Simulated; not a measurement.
# How long does CCSD(T) take for Rb3H3?

Rb3H3 has 6 atoms, and is taken here with a charge of −1 and with spin multiplicity 2. A run at the CCSD(T)/def2-TZVPD level (126 basis functions) took 49 s, on 4 threads of an Arm Neoverse V2, building on an earlier run.

Neighbour distances: Rb–Rb 4.46 to 4.47 Å, Rb–H 2.65 to 2.66 Å. Single points, computed with an electronic-structure code. Settings: def2-TZVPD (126 functions); unrestricted; no search from other starts; core potential; started from an earlier run. Each run used 4 threads of an Arm Neoverse V2.

| Method | Energy (hartree) | Correlation energy (hartree) | Wall time | Notes |
| --- | --- | --- | --- | --- |
| LDA | −73.71016 | – | 1.8 s |  |
| PBE-D4 | −74.03563 | – | 6.5 s | also forces |
| r²SCAN-D4 | −74.07463 | – | 12 s |  |
| PBE0-D4 | −74.03411 | – | 4.7 s |  |
| r²SCANh-D4 | −74.05705 | – | 12 s |  |
| CCSD(T) | −73.40466 | −0.32571 | 49 s | no frozen orbitals |

No ratio to PBE-D4 is drawn for the higher levels, since the runs differ in settings. The highest filled level lies above zero in at least one run, where the extra charge is then held only by the finite basis.

The CCSD(T) run was launched with `dft run in.yaml --threads 4 --pin off --events-out ev --progress --plain --max-ram 3916MiB`.

Each time is the wall time of a single run on a shared host, where other jobs can slow it. The program was a development build of December 2026, and later builds may differ in speed. Results belong to these settings; their convergence is not shown here.
